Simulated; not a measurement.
# Timings for C3H10GeSSi: r²SCAN and PBE0

C3H10GeSSi (SMILES C=[CH][GeH2][S][SiH2]C) has 16 atoms, and is taken here as neutral and with spin multiplicity 3, which need not be its ground state. A run at the PBE0/def2-SVPD level (229 basis functions) finished in 18 s, on 4 threads of an Arm Neoverse V2. Every run below took under a minute.

Neighbour distances include: Ge–S 2.24 Å, Ge–C 1.94 Å, Si–S 2.16 Å, Si–C 1.88 Å. Single point, run with an electronic-structure code. Settings: def2-SVPD (229 functions); unrestricted. PBE0 took 18 s on 4 threads of an Arm Neoverse V2. Result: energy −2883.68178 hartree.

Another geometry was used too. Neighbour distances include: Ge–S 2.21 Å, Ge–C 1.96 Å, Si–S 2.16 Å, Si–C 1.89 Å. Single point, run with an electronic-structure code. Settings: def2-SVP (160 functions); unrestricted; no search from other starts. r²SCAN-D4 took 6.3 s on 4 threads of an Arm Neoverse V2. Result: energy −2884.20328 hartree.

The PBE0/def2-SVPD run was launched with `dft run input.yaml --threads 4 --pin off --max-ram 7830MiB --events-out events.jsonl --progress --plain --runs-dir runs`.

Times are wall-clock times, each measured once on a shared host, where other jobs can slow it. The times of the program are those of a development build of December 2026. Unless noted, its times include a search for a lower state from other starts. Results belong to these settings; their convergence is not shown here.
